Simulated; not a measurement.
Timings for CH10N2SSi2: r²SCAN, CCSD(T) and more

CH10N2SSi2 (SMILES C[Si](N)(N)S[SiH3]) has 16 atoms, and is taken here as neutral and with spin multiplicity 1. A run at the CCSD(T)/def2-SVP level (146 basis functions) needed 23 s, on 4 threads of an Arm Neoverse V1. Every run below took under a minute.

Neighbour distances include: Si–S 2.16 to 2.19 Å, Si–N 1.74 Å, Si–C 1.88 Å, Si–H 1.50 to 1.51 Å. Single points, run with an electronic-structure code. Hardware for each run: 4 threads of an Arm Neoverse V1.

Method   Basis                       Energy (hartree)  Correlation energy (hartree)  Wall time  Notes
MP2      def2-TZVPP (359 functions)  −1129.26433       −1.03809                      9.3 s      18 frozen orbitals
CCSD(T)  def2-SVP (146 functions)    −1128.61496       −0.91889                      23 s       18 frozen orbitals

No ratio is drawn from the two times, since the runs differ in settings.

Another geometry was used too. Neighbour distances include: Si–S 2.13 to 2.19 Å, Si–N 1.72 to 1.73 Å, Si–C 1.89 Å, Si–H 1.45 to 1.46 Å. Single point, run with an electronic-structure code. Settings: def2-SVP (146 functions); no search from other starts. r²SCAN-D4 took 2.2 s on 4 threads of an Arm Neoverse V1. Result: energy −1130.34853 hartree.

The CCSD(T)/def2-SVP run was launched with:
    dft run input.yaml --threads 4 --pin off --max-ram 7830MiB --events-out events.jsonl --progress --plain --runs-dir runs

Times are wall-clock times, each measured once on a shared host, where other jobs can slow it. The times of the program are those of a development build of December 2026. Unless noted, its times include a search for a lower state from other starts. Results belong to these settings; their convergence is not shown here.
